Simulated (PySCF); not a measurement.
# C5H7BO2: results and run times by method

C5H7BO2 (SMILES CB(C)C#CC(=O)O) has 15 atoms, and is taken here as neutral and with spin multiplicity 1. An NMR calculation at the PBE0/pcSseg-1 level (171 basis functions) took 21 s in PySCF, on 1 thread of an Arm Neoverse V1. Every run below took under a minute.

Neighbour distances include: C–O 1.20 to 1.34 Å, C–C 1.21 to 1.43 Å, B–C 1.51 to 1.57 Å, O–H 0.97 Å. NMR calculations with field gradients, run with PySCF 2.14.0 (with in-house routines). Settings: pcSseg-1 (171 functions); density fitting. Hardware for each run: 1 thread of an Arm Neoverse V1.

| Method | Mean C shielding (ppm) | Mean H shielding (ppm) | HOMO–LUMO gap (eV) | Wall time | Notes |
| --- | --- | --- | --- | --- | --- |
| B97-D | 99.6 | 30.00 | 4.18 | 33 s | also a triplet excitation |
| PBE0 | 101.1 | 29.83 | 6.42 | 21 s |  |

No ratio is drawn from the two times, since the runs differ in settings.

Each time is the wall time of a single run on a host shared with other jobs, which makes it rough. Results belong to these settings; their convergence is not shown here.
